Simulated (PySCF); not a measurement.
# What BLYP and PBE0 cost for C3H7FOS

C3H7FOS (SMILES CC(F)S(C)=O) has 13 atoms, and is taken here as neutral and with spin multiplicity 1. A TDDFT calculation at the PBE0/def2-SVPD level (189 basis functions) finished in 22 s in PySCF, on 1 thread of an Arm Neoverse V2. Every run below took under a minute.

Neighbour distances include: S–O 1.46 Å, C–S 1.84 to 1.90 Å, C–F 1.37 Å, C–C 1.51 Å. TDDFT calculations with polarisability, computed with PySCF 2.14.0 (with in-house routines). Settings: def2-SVPD (189 functions); density fitting. Each one ran with 1 thread of an Arm Neoverse V2.

| Method | Lowest singlet excitation (eV) | HOMO–LUMO gap (eV) | Wall time | Notes |
| --- | --- | --- | --- | --- |
| BLYP | 5.31 | 5.01 | 14 s | 1 singlet and 5 triplets; Tamm–Dancoff; continuum solvent, acetone |
| PBE0 | 5.65 | 7.17 | 22 s | 6 singlets and 2 triplets |

No cost ratio is given, since the runs differ in settings.

Times are wall-clock times, each measured once on a shared host, where other jobs can slow it. The results hold for the settings shown, and need not be converged.
